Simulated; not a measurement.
# Timings for C3H2Zn: HF and r²SCAN

C3H2Zn has 6 atoms, and is taken here as neutral and with spin multiplicity 1. A run at the r²SCAN-D4/def2-SVP level (83 basis functions) finished in 1.5 s, on 2 threads of an Arm Neoverse V2. Every run below took under ten seconds.

Neighbour distances: Zn–C 1.98 Å, C–C 1.36 to 1.52 Å, Zn–H 1.46 Å, C–H 1.06 Å. Single points, run with an electronic-structure code. Each one ran with 2 threads of an Arm Neoverse V2.

| Method | Basis | Energy (hartree) | Wall time | Notes |
| --- | --- | --- | --- | --- |
| r²SCAN-D4 | def2-SVP (83 functions) | −1894.30794 | 1.5 s | no search from other starts |
| HF | STO-3G (35 functions) | −1870.33498 | 1.3 s |  |

No cost ratio is given, since the runs differ in settings.

The r²SCAN-D4/def2-SVP run was launched with `dft run input.yaml --threads 2 --pin off --max-ram 4350MiB --events-out events.jsonl --progress --plain --runs-dir runs`.

Times are wall-clock times, each measured once on a host shared with other jobs, which makes it rough. The times of the program are those of a development build of December 2026. Unless noted, its times include a search for a lower state from other starts. The results hold for the settings shown, and need not be converged.
